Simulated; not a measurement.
# CHBFO at 2 levels of theory: results, times and hardware

CHBFO has 5 atoms, and is taken here as neutral and with spin multiplicity 2. A run at the r²SCAN-D4/def2-SVP level (61 basis functions) needed 5.1 s, on 1 thread of an AMD EPYC (Zen 3). Every run below took under ten seconds.

Neighbour distances: C–O 1.14 Å, B–F 1.30 Å, B–H 1.18 Å. No bond of normal length joins CO and BHF, which come within 2.11 Å. Single points, run with an electronic-structure code. Settings: unrestricted. Each run used 1 thread of an AMD EPYC (Zen 3).
- r²SCAN-D4 (def2-SVP, 61 functions; no search from other starts): 5.1 s; energy −238.24879 hartree
- HF (STO-3G, 21 functions): 0.78 s; energy −234.16438 hartree

No cost ratio is given, since the runs differ in settings.

The r²SCAN-D4/def2-SVP run was launched with `dft run input.yaml --threads 1 --pin off --max-ram 2610MiB --events-out events.jsonl --progress --plain --runs-dir runs`.

Times are wall-clock times, each measured once on a shared host, where other jobs can slow it. The times of the program are those of a development build of December 2026. Unless noted, its times include a search for a lower state from other starts. The results hold for the settings shown, and need not be converged.
